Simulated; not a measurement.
# What r²SCAN and PBE0 cost for AlSiH7O2

AlSiH7O2 has 11 atoms, and is taken here as neutral and with spin multiplicity 1. A geometry optimisation at the PBE0-D4/6-31G* level (82 basis functions) finished in 44 s, on 1 thread of an Arm Neoverse V1. Every run below took under a minute.

Neighbour distances at the start include: Si–O 1.64 Å, Al–O 1.70 to 1.75 Å, Si–H 1.49 Å, Al–H 1.58 Å. No bond of normal length joins AlSiH5O2 and H2, which come within 2.22 Å. Geometry optimisation, run with an electronic-structure code. Settings: 6-31G* (82 functions). PBE0-D4 took 44 s on 1 thread of an Arm Neoverse V1. Result: energy −686.23369 hartree, dipole 1.78 D.

Neighbour distances at the start include: Si–O 1.65 Å, Al–O 1.70 to 1.75 Å, Si–H 1.49 to 1.50 Å, Al–H 1.57 Å. No bond of normal length joins AlSiH5O2 and H2, which come within 2.22 Å. Geometry optimisation, computed with an electronic-structure code. Settings: def2-SVP (99 functions). r²SCAN took 34 s on 4 threads of an Arm Neoverse V1. Result: energy −686.26823 hartree, dipole 1.46 D.

The PBE0-D4/6-31G* run was launched with `dft run input.yaml --threads 1 --pin off --max-ram 2048MiB --backend cpu --events-out ev --progress --plain --runs-dir out`.

Each time is the wall time of a single run on a shared host, where other jobs can slow it. The program was a development build of December 2026, and later builds may differ in speed. Unless noted, its times include a search for a lower state from other starts. Results belong to these settings; their convergence is not shown here.
